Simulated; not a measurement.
# RuAl6 at 3 levels of theory: results, times and hardware

RuAl6 has 7 atoms, and is taken here with a charge of −1 and with spin multiplicity 2. A run at the PBE0-D4/def2-TZVPD level (298 basis functions) finished in 53 s, on 4 threads of an AMD EPYC 7R43 (Zen 3). Every run below took under five minutes.

Neighbour distances: Ru–Al 2.35 to 2.55 Å, Al–Al 2.52 to 2.82 Å. Single points, run with an electronic-structure code. Settings: def2-TZVPD (298 functions); unrestricted; no search from other starts; core potential. Each run used 4 threads of an AMD EPYC 7R43 (Zen 3).

| Method | Energy (hartree) | Wall time | Notes |
| --- | --- | --- | --- |
| PBE-D4 | −1548.95241 | 12 s | started from an earlier run |
| r²SCAN-D4 | −1549.56583 | 65 s | started from an earlier run |
| PBE0-D4 | −1548.99183 | 53 s |  |

No ratio to PBE-D4 is drawn for r²SCAN-D4 or PBE0-D4, because of different settings or a start from an earlier run.

The PBE0-D4 run was launched with `dft run in.yaml --threads 4 --pin off --events-out ev --progress --plain --max-ram 4787MiB`.

Times are wall-clock times, each measured once on a shared host, where other jobs can slow it. The times of the program are those of a development build of December 2026. Results belong to these settings; their convergence is not shown here.
